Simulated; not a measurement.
# What PBE and CCSD(T) cost for CH3OS

CH3OS has 6 atoms, and is taken here with a charge of −1 and with spin multiplicity 1. A run at the CCSD(T)/def2-TZVPPD level (179 basis functions) needed 35 s, on 2 threads of an Arm Neoverse V2.

Neighbour distances: C–S 1.59 Å, S–H 1.51 Å, O–H 0.96 to 1.01 Å. No bond of normal length joins H2O and CHS, which come within 1.86 Å. Single points, computed with an electronic-structure code. Settings: def2-TZVPPD (179 functions). Hardware for each run: 2 threads of an Arm Neoverse V2.
- PBE-D4: 1.4 s; energy −512.99848 hartree
- r²SCAN-D4: 3.0 s; energy −513.20085 hartree
- B3LYP-D4: 2.5 s; energy −513.32169 hartree
- PBE0-D4: 2.0 s; energy −513.02000 hartree, HOMO–LUMO gap 3.22 eV
- ωB97M-V: 7.0 s; energy −513.22062 hartree
- CCSD(T) (7 frozen orbitals): 35 s; energy −512.60445 hartree, correlation energy −0.67286 hartree

On like hardware and at like settings, r²SCAN-D4 took about 2.2 times as long as PBE-D4, ωB97M-V about 5.2 times and CCSD(T) about 26 times. The highest filled level lies above zero in at least one run, where the extra charge is then held only by the finite basis.

The CCSD(T) run was launched with `dft run in.yaml --threads 2 --pin off --events-out ev --progress --plain --max-ram 4352MiB`.

Times are wall-clock times, each measured once on a host shared with other jobs, which makes it rough. The program was a development build of December 2026, and later builds may differ in speed. Unless noted, its times include a search for a lower state from other starts. Results belong to these settings; their convergence is not shown here.
